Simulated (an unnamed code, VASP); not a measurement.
Timings for Ti2AlC: PBE, HSE06 and more

The system is a crystal of composition Ti2AlC. A run at the HSE06 level (8 atoms, 8×8×2 k mesh) finished in 3.7 min in the unnamed code, on one NVIDIA H100 GPU and 2 threads of an AMD EPYC 7R13 (Zen 3).

Cell: 8 atoms, space group P6_3/mmc, edges of 3.057, 3.057 and 13.686 Å, angles of 90°, 90° and 120°, 13.85 Å³ per atom. Single points with forces and stress, computed with the unnamed code. Settings: no spin polarisation.

Method  Basis        k mesh   Gap (eV)  Pressure (GPa)  Largest force (eV/Å)  Wall time  Hardware                                                 Notes
PBE     PAW, 420 eV  6×6×2    none      1.1             0.086                 2.4 s      2 threads, Intel Xeon at 2.7 GHz
r²SCAN  PAW, 500 eV  10×10×2  none      −0.3            0.129                 26 s       4 threads, Intel Xeon at 2.5 GHz (Skylake/Cascade Lake)  also bands on a path, fields on a grid and band characters
HSE06   PAW, 420 eV  8×8×2    none      −2.5            0.386                 3.7 min    1 × NVIDIA H100 + 2 threads, AMD EPYC 7R13 (Zen 3)       also bands on a path and fields on a grid

No ratio to PBE is drawn for r²SCAN or HSE06, since the runs differ in hardware and settings.

The starting cell is the same as above. Relaxations of cell and atoms, run with VASP 6.6.1. Settings: plane waves to 600 eV with PAW (Al, C, Ti_sv); a 15×15×3 k mesh; no spin polarisation. Hardware for each run: 2 MPI ranks on an Intel Xeon 6975P-C (Granite Rapids).

Method  Relaxed volume (Å³/atom)  Gap (eV)
PBEsol  13.61                     none
r²SCAN  13.87                     none

The cell relaxes to 13.87 Å³ per atom with r²SCAN, against 13.61 with PBEsol.

The r²SCAN (VASP) run was launched with:
    mpirun -np 2 vasp_std > vasp.out

Times are wall-clock times, each measured once on a host shared with other jobs, which makes it rough. Other jobs may have used the GPU too. The times of the unnamed code are those of a development build of December 2026. Results belong to these settings; their convergence is not shown here.
